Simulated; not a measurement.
# How long does r²SCAN take for CuP2?

The system is a crystal of composition CuP2. A relaxation of cell and atoms at the r²SCAN level (3 atoms, 12×12×12 k mesh) needed 34 s, on 1 thread of an Arm Neoverse V1.

Starting cell: 3 atoms, space group Fm-3m, edges of 4.037 Å, angles of 60°, 15.51 Å³ per atom. Relaxation of cell and atoms, computed with an electronic-structure code. Settings: plane waves to 500 eV with PAW; a 12×12×12 k mesh; no spin polarisation. r²SCAN took 34 s on 1 thread of an Arm Neoverse V1. Result: relaxed volume 15.50 Å³/atom, no gap.

Starting cell: 3 atoms, space group Fm-3m, edges of 4.078 Å, angles of 60°, 15.98 Å³ per atom. Relaxation of cell and atoms, run with an electronic-structure code. Settings: plane waves to 420 eV with PAW; a 14×14×14 k mesh; no spin polarisation. PBE took 18 s on 1 thread of an Arm Neoverse V2. Result: relaxed volume 15.71 Å³/atom, no gap.

The r²SCAN run was launched with `dft run input.yaml --threads 1 --pin off --max-ram 2560MiB --backend cpu --events-out ev --progress --plain --runs-dir out`.

Each time is the wall time of a single run on a shared host, where other jobs can slow it. The times of the program are those of a development build of December 2026. Results belong to these settings; their convergence is not shown here.
